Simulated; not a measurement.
# What PBE and CCSD(T) cost for C2H3NSi

C2H3NSi has 7 atoms, and is taken here as neutral and with spin multiplicity 1. A run at the CCSD(T)/def2-TZVPP level (177 basis functions) took 37 s, on 2 threads of an Arm Neoverse V1. Every run below took under a minute.

Neighbour distances include: Si–N 1.70 Å, Si–C 1.86 Å, C–N 1.39 Å, C–C 1.33 Å. Single points, computed with an electronic-structure code. Settings: def2-TZVPP (177 functions). Each one ran with 2 threads of an Arm Neoverse V1.
- PBE-D4: 1.8 s; energy −421.94072 hartree
- r²SCAN-D4: 3.9 s; energy −422.13938 hartree
- B3LYP-D4: 4.1 s; energy −422.27691 hartree
- PBE0-D4: 4.4 s; energy −421.96893 hartree, HOMO–LUMO gap 4.17 eV
- ωB97M-V: 11 s; energy −422.17983 hartree
- CCSD(T) (8 frozen orbitals): 37 s; energy −421.51663 hartree, correlation energy −0.67469 hartree

With matching settings and hardware, r²SCAN-D4 took about 2.1 times as long as PBE-D4, ωB97M-V about 5.8 times and CCSD(T) about 20 times.

The CCSD(T) run was launched with `dft run in.yaml --threads 2 --pin off --events-out ev --progress --plain --max-ram 4352MiB`.

Each time is the wall time of a single run on a host shared with other jobs, which makes it rough. The program was a development build of December 2026, and later builds may differ in speed. Unless noted, its times include a search for a lower state from other starts. Results belong to these settings; their convergence is not shown here.
